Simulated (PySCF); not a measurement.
# C9H8O2 at 3 levels of theory: results, times and hardware

C9H8O2 (SMILES O=C(O)C=Cc1ccccc1) has 19 atoms, and is taken here as neutral and with spin multiplicity 1. An NMR calculation at the B3LYP/pcSseg-1 level (227 basis functions) took 99 s in PySCF, on 1 thread of an Intel Xeon at 2.3 GHz.

Neighbour distances: C–O 1.21 to 1.35 Å, C–C 1.34 to 1.46 Å, O–H 0.97 Å, C–H 1.08 Å. NMR calculations, computed with PySCF 2.14.0 (with in-house routines). Settings: pcSseg-1 (227 functions); density fitting. Each run used 1 thread of an Intel Xeon at 2.3 GHz.

| Method | Mean C shielding (ppm) | Mean H shielding (ppm) | HOMO–LUMO gap (eV) | Wall time | Notes |
| --- | --- | --- | --- | --- | --- |
| PBE | 44.5 | 24.27 | 3.26 | 2.6 min |  |
| B3LYP | 40.9 | 24.46 | 4.61 | 99 s |  |
| PBE0 | 46.4 | 24.21 | 4.98 | 2.2 min | also fields on a grid |

No ratio to PBE is drawn for B3LYP or PBE0, because of different settings or possibly different loads on the hosts. A busy host probably lengthened the runs of PBE, B3LYP and PBE0.

Times are wall-clock times, each measured once on a shared host, where other jobs can slow it. The results hold for the settings shown, and need not be converged.
